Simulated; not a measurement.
# What PBE and PBE0 cost for CH5InOS

CH5InOS (SMILES C[O][InH][SH]) has 9 atoms, and is taken here as neutral and with spin multiplicity 1. A geometry optimisation at the PBE0-D4/def2-TZVP level (179 basis functions) took 4.4 min, on 1 thread of an Arm Neoverse N1. Every run below took under five minutes.

Neighbour distances at the start include: In–S 2.41 Å, In–O 2.03 Å, C–O 1.41 Å, In–H 1.73 Å. Geometry optimisations, run with an electronic-structure code. Settings: core potential.

| Method | Basis | Energy (hartree) | Dipole (D) | Wall time | Hardware |
| --- | --- | --- | --- | --- | --- |
| PBE-D4 | def2-SVP (97 functions) | −704.15975 | 1.61 | 42 s | 1 thread, Arm Neoverse V1 |
| r²SCAN-D4 | def2-SVP (97 functions) | −704.44568 | 1.85 | 86 s | 1 thread, Arm Neoverse V1 |
| PBE0-D4 | def2-TZVP (179 functions) | −704.48334 | 1.73 | 4.4 min | 1 thread, Arm Neoverse N1 |

No ratio to PBE-D4/def2-SVP is drawn for r²SCAN-D4/def2-SVP or PBE0-D4/def2-TZVP, because of different hardware or settings or possibly different numbers of steps.

The PBE0-D4/def2-TZVP run was launched with `dft run input.yaml --threads 1 --pin off --max-ram 2560MiB --backend cpu --events-out ev --progress --plain --runs-dir out`.

Times are wall-clock times, each measured once on a host shared with other jobs, which makes it rough. The times of the program are those of a development build of December 2026. Unless noted, its times include a search for a lower state from other starts. The results hold for the settings shown, and need not be converged.
